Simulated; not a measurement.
# What SVWN5 and r²SCAN0 cost for GeH2OBrCl

GeH2OBrCl has 6 atoms, and is taken here with a charge of +1 and with spin multiplicity 2. A run at the r²SCAN0-D3(BJ)-ATM/cc-pVDZ level (96 basis functions) took 8.5 s, on 4 threads of an Arm Neoverse V1. Every run below took under a minute.

Neighbour distances include: Ge–Br 2.29 Å, Ge–Cl 2.14 Å, Ge–O 1.75 Å, Ge–H 1.52 Å. Single points with forces, computed with an electronic-structure code. Settings: unrestricted. Each one ran with 4 threads of an Arm Neoverse V1.
- SVWN5 (pcseg-2, 178 functions; density fitting): 6.5 s; energy −5178.97920 hartree
- revPBE-D3(BJ)-ATM (aug-pcseg-2, 260 functions): 40 s; energy −5187.17344 hartree
- r²SCAN0-D3(BJ)-ATM (cc-pVDZ, 96 functions; no search from other starts): 8.5 s; energy −5187.31531 hartree

No ratio to SVWN5/pcseg-2 is drawn for r²SCAN0-D3(BJ)-ATM/cc-pVDZ, since the runs differ in settings.

The r²SCAN0-D3(BJ)-ATM/cc-pVDZ run was launched with `dft run in.yaml --threads 4 --pin off --events-out ev --progress --plain --max-ram 10444MiB`.

Each time is the wall time of a single run on a host shared with other jobs, which makes it rough. The times of the program are those of a development build of December 2026. Unless noted, its times include a search for a lower state from other starts. The results hold for the settings shown, and need not be converged.
